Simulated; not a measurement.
Timings for CH5Al: PBE, CCSD(T) and more

CH5Al has 7 atoms, and is taken here as neutral and with spin multiplicity 1. A run at the CCSD(T)/def2-TZVPP level (143 basis functions) needed 6.5 s, on 2 threads of an Arm Neoverse V1.

Neighbour distances: Al–C 1.79 Å, Al–H 1.57 Å, C–H 1.09 Å, H–H 0.77 Å. No bond of normal length joins CH3Al and H2, which come within 2.07 Å. Single points, computed with an electronic-structure code. Hardware for each run: 2 threads of an Arm Neoverse V1.

Method     Basis                       Energy (hartree)  Correlation energy (hartree)  HOMO–LUMO gap (eV)  Wall time  Notes
LDA        def2-TZVPP (143 functions)  −281.97593        –                             –                   0.65 s
PBE-D4     def2-TZVPP (143 functions)  −283.24766        –                             –                   1.0 s
B97M-V     def2-TZVPP (143 functions)  −283.38853        –                             –                   5.0 s
r²SCAN-D4  def2-TZVPP (143 functions)  −283.38852        –                             –                   2.2 s
HF         STO-3G (19 functions)       −279.09642        –                             –                   0.10 s
B3LYP-D4   def2-TZVPP (143 functions)  −283.48276        –                             –                   1.3 s
PBE0-D4    def2-TZVPP (143 functions)  −283.27383        –                             4.35                1.3 s
ωB97M-V    def2-TZVPP (143 functions)  −283.38710        –                             –                   4.4 s
B2PLYP     def2-TZVPP (143 functions)  −283.28323        –                             –                   2.8 s      6 frozen orbitals
MP2        def2-QZVPP (277 functions)  −282.89831        −0.30651                      –                   6.5 s      6 frozen orbitals
RPA@PBE    def2-TZVPP (143 functions)  −283.09071        −0.53516                      –                   2.6 s      6 frozen orbitals
CCSD(T)    def2-TZVPP (143 functions)  −282.91365        −0.33156                      –                   6.5 s      6 frozen orbitals

With matching settings and hardware, B2PLYP/def2-TZVPP took about 2.8 times as long as PBE-D4/def2-TZVPP, RPA@PBE/def2-TZVPP about 2.6 times and CCSD(T)/def2-TZVPP about 6.5 times. No ratio to PBE-D4/def2-TZVPP is drawn for MP2/def2-QZVPP, since the runs differ in settings.

The CCSD(T)/def2-TZVPP run was launched with:
    dft run in.yaml --threads 2 --pin off --events-out ev --progress --plain --max-ram 4352MiB

Each time is the wall time of a single run on a host shared with other jobs, which makes it rough. The program was a development build of December 2026, and later builds may differ in speed. Unless noted, its times include a search for a lower state from other starts. The results hold for the settings shown, and need not be converged.
